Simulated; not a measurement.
# OsRu at 2 levels of theory: results, times and hardware

The system is a crystal of composition OsRu. A relaxation of cell and atoms at the r²SCAN level (2 atoms, 18×18×18 k mesh) needed 40 s, on 1 thread of a virtual AMD Turin (Zen 5). Every run below took under a minute.

Starting cell: 2 atoms, space group Pm-3m, edges of 3.040 Å, angles of 90°, 14.05 Å³ per atom. Relaxations of cell and atoms, run with an electronic-structure code. Settings: no spin polarisation.
- PBE (plane waves to 420 eV with PAW; 6×6×6 mesh): 3.6 s on 1 thread of an Intel Xeon 6975P-C (Granite Rapids); relaxed volume 14.46 Å³/atom, no gap
- r²SCAN (plane waves to 500 eV with PAW; 18×18×18 mesh): 40 s on 1 thread of a virtual AMD Turin (Zen 5); relaxed volume 14.19 Å³/atom, no gap

No cost ratio is given, since the runs differ in hardware and settings.

The r²SCAN run was launched with `dft run input.yaml --threads 1 --pin off --max-ram 3072MiB --backend cpu --events-out ev --progress --plain --runs-dir out`.

Each time is the wall time of a single run on a shared host, where other jobs can slow it. The times of the program are those of a development build of December 2026. Results belong to these settings; their convergence is not shown here.
